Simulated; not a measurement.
# Ge2H2: results and run times by method

Ge2H2 has 4 atoms, and is taken here as neutral and with spin multiplicity 3, which need not be its ground state. A run at the full CI/STO-3G level (38 basis functions) needed 3.6 s, on 1 thread of an Arm Neoverse V2.

Neighbour distances: Ge–Ge 2.29 Å, Ge–H 1.54 Å. Single points, computed with an electronic-structure code. Each one ran with 1 thread of an Arm Neoverse V2.

| Method | Basis | Energy (hartree) | Correlation energy (hartree) | Dipole (D) | Wall time | Notes |
| --- | --- | --- | --- | --- | --- | --- |
| BLYP | cc-pVDZ (64 functions) | −4155.18430 | – | – | 7.0 s | unrestricted |
| PBE | cc-pVDZ (64 functions) | −4154.43914 | – | – | 7.0 s | unrestricted |
| r²SCAN | cc-pVDZ (64 functions) | −4155.04804 | – | 1.17 | 13 s | unrestricted; also forces |
| HF | cc-pVDZ (64 functions) | −4151.78021 | – | – | 2.8 s | unrestricted |
| B3LYP | cc-pVDZ (64 functions) | −4155.16644 | – | – | 3.3 s | unrestricted |
| r²SCAN0 | cc-pVDZ (64 functions) | −4155.01333 | – | – | 9.0 s | unrestricted |
| ωB97M-V | cc-pVDZ (64 functions) | −4154.83386 | – | 1.03 | 18 s | unrestricted; also forces |
| B2PLYP | cc-pVDZ (64 functions) | −4154.22976 | – | – | 4.5 s | 28 frozen orbitals; unrestricted |
| MP2 | cc-pVDZ (64 functions) | −4151.91946 | −0.14388 | – | 4.8 s | 28 frozen orbitals; restricted open-shell; also forces |
| RPA@PBE | cc-pVDZ (64 functions) | −4152.03870 | −0.29519 | – | 12 s | 28 frozen orbitals; unrestricted |
| CCSD(T) | cc-pVDZ (64 functions) | −4151.95894 | −0.17873 | – | 13 s | 28 frozen orbitals; unrestricted; also forces |
| CCSDT(Q) | cc-pVDZ (64 functions) | −4151.96044 | −0.18022 | – | 22 s | 28 frozen orbitals; unrestricted |
| CCSDTQ | STO-3G (38 functions) | −4104.63449 | −0.06900 | – | 58 s | 28 frozen orbitals; restricted open-shell; also forces |
| full CI | STO-3G (38 functions) | −4104.63451 | – | – | 3.6 s | 28 frozen orbitals; restricted open-shell; also forces |

No ratio to PBE/cc-pVDZ is drawn for the higher levels, because of different settings or searches for a lower state. CCSDT(Q)/cc-pVDZ lies 1.50 millihartree below CCSD(T)/cc-pVDZ.

The full CI/STO-3G run was launched with `dft run in.yaml --threads 1 --pin off --events-out ev --progress --plain --max-ram 2393MiB`.

Each time is the wall time of a single run on a host shared with other jobs, which makes it rough. The times of the program are those of a development build of December 2026. Unless noted, its times include a search for a lower state from other starts. Results belong to these settings; their convergence is not shown here.
